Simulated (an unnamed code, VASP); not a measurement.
# Li64O31F: PBEsol and HSE06

The system is a supercell of composition Li64O31F with a charge of −1 per cell. A run at the HSE06 level (96 atoms, 1×1×1 shifted k mesh) finished in 11 s in the unnamed code, on one NVIDIA GB200 GPU and 8 threads of an Arm Neoverse V2.

Cell: 96 atoms, edges of 9.160 Å, angles of 90°, 8.01 Å³ per atom. Single point with forces, populations and analysis of states, computed with the unnamed code. Settings: plane waves to 420 eV with PAW; a 1×1×1 shifted k mesh; no spin polarisation; symmetry off. HSE06 took 11 s on one NVIDIA GB200 GPU and 8 threads of an Arm Neoverse V2. Result: gap 3.25 eV, largest force 0.063 eV/Å.

The cell is the same as above. Single point with forces, stress and fields on a grid, run with VASP 6.6.1. Settings: plane waves to 650 eV with PAW (F, Li_sv, O); a 1×1×1 shifted k mesh; no spin polarisation; symmetry off. PBEsol result: largest force 0.033 eV/Å.

The HSE06 run was launched with `dft run in.yaml --threads 8 --pin off --max-ram 118750MiB --runs-dir r --events-out ev --progress --plain --backend cuda --devices 0, --max-vram 170GiB`.

Times are wall-clock times, each measured once on a host shared with other jobs, which makes it rough. Other jobs may have used the GPU too. The unnamed code was a development build of December 2026, and later builds may differ in speed. Gaps lie between the cell's highest filled and lowest empty level on the k mesh. Results belong to these settings; their convergence is not shown here.
